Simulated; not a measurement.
# How long does CCSD(T) take for IrAl6?

IrAl6 has 7 atoms, and is taken here with a charge of +1 and with spin multiplicity 1. A run at the CCSD(T)/def2-SVP level (140 basis functions) took 25 s, on 4 threads of an Arm Neoverse V1, building on an earlier run.

Neighbour distances: Ir–Al 2.46 to 2.53 Å, Al–Al 2.66 to 2.91 Å. Single points, computed with an electronic-structure code. Settings: no search from other starts; core potential; started from an earlier run. Hardware for each run: 4 threads of an Arm Neoverse V1.

| Method | Basis | Energy (hartree) | Correlation energy (hartree) | HOMO–LUMO gap (eV) | Wall time | Notes |
| --- | --- | --- | --- | --- | --- | --- |
| LDA | def2-TZVP (262 functions) | −1552.49967 | – | 0.43 | 3.0 s |  |
| PBE-D4 | def2-TZVP (262 functions) | −1558.14183 | – | 0.46 | 7.0 s | also forces |
| r²SCAN-D4 | def2-TZVP (262 functions) | −1558.73977 | – | 0.58 | 14 s |  |
| HSE06-D4 | def2-TZVP (262 functions) | −1558.13678 | – | 0.99 | 11 s |  |
| PBE0-D4 | def2-TZVP (262 functions) | −1558.16829 | – | 1.70 | 13 s |  |
| r²SCANh-D4 | def2-TZVP (262 functions) | −1558.69112 | – | 1.05 | 17 s |  |
| MP2 | def2-TZVP (262 functions) | −1555.80803 | −1.07144 | – | 14 s | 30 frozen orbitals |
| CCSD(T) | def2-SVP (140 functions) | −1555.10295 | −0.89787 | – | 25 s | 30 frozen orbitals |

No ratio to PBE-D4/def2-TZVP is drawn for the higher levels, since the runs differ in settings.

The CCSD(T)/def2-SVP run was launched with `dft run in.yaml --threads 4 --pin off --events-out ev --progress --plain --max-ram 4787MiB`.

Times are wall-clock times, each measured once on a shared host, where other jobs can slow it. The times of the program are those of a development build of December 2026. The results hold for the settings shown, and need not be converged.
